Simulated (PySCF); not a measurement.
# C2H13BO3Si: results and run times by method

C2H13BO3Si (SMILES BO[SiH3].CO.CO) has 20 atoms, and is taken here as neutral and with spin multiplicity 1. An NMR calculation at the PBE0/pcSseg-1 level (191 basis functions) took 33 s in PySCF, on 1 thread of an Intel Xeon Platinum 8488C (Sapphire Rapids). Every run below took under a minute.

Neighbour distances include: Si–O 1.62 Å, C–O 1.40 to 1.41 Å, B–O 1.31 Å, Si–H 1.46 to 1.47 Å. No bond of normal length joins BSiH5O, CH4O and CH4O, which come within 1.93 Å. NMR calculations, run with PySCF 2.14.0 (with in-house routines). Settings: density fitting. Each run used 1 thread of an Intel Xeon Platinum 8488C (Sapphire Rapids).

| Method | Basis | Mean C shielding (ppm) | Mean H shielding (ppm) | HOMO–LUMO gap (eV) | Wall time | Notes |
| --- | --- | --- | --- | --- | --- | --- |
| B3LYP | STO-3G (52 functions) | 186.3 | 30.92 | 7.08 | 6.3 s |  |
| PBE0 | pcSseg-1 (191 functions) | 133.5 | 27.80 | 7.07 | 33 s | also field gradients |

No cost ratio is given, since the runs differ in settings.

Each time is the wall time of a single run on a shared host, where other jobs can slow it. The results hold for the settings shown, and need not be converged.
